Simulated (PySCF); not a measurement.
# C4H7N3: results and run times by method

C4H7N3 has 14 atoms, and is taken here as neutral and with spin multiplicity 1. An NMR calculation at the PBE0/pcSseg-1 level (154 basis functions) finished in 21 s in PySCF, on 1 thread of an Arm Neoverse V1. Every run below took under a minute.

Neighbour distances: N–N 1.37 Å, C–N 1.29 to 1.46 Å, C–C 1.54 Å, C–H 1.10 to 1.19 Å. No bond of normal length joins C4H5N3, H and H, which come within 1.36 Å. TDDFT calculation with polarisability and fields on a grid, run with PySCF 2.14.0 (with in-house routines). Settings: def2-SVPD (196 functions); density fitting. CAM-B3LYP (5 singlets and 2 triplets) took 40 s on 1 thread of an Arm Neoverse V1. Result: lowest singlet excitation 5.55 eV, HOMO–LUMO gap 8.99 eV.

The geometry is the same as above. NMR calculation with field gradients and fields on a grid, run with PySCF 2.14.0 (with in-house routines). Settings: pcSseg-1 (154 functions); density fitting. PBE0 took 21 s on 1 thread of an Arm Neoverse V1. Result: mean C shielding 83.8 ppm, mean H shielding 24.94 ppm, HOMO–LUMO gap 6.83 eV.

Each time is the wall time of a single run on a shared host, where other jobs can slow it. The results hold for the settings shown, and need not be converged.
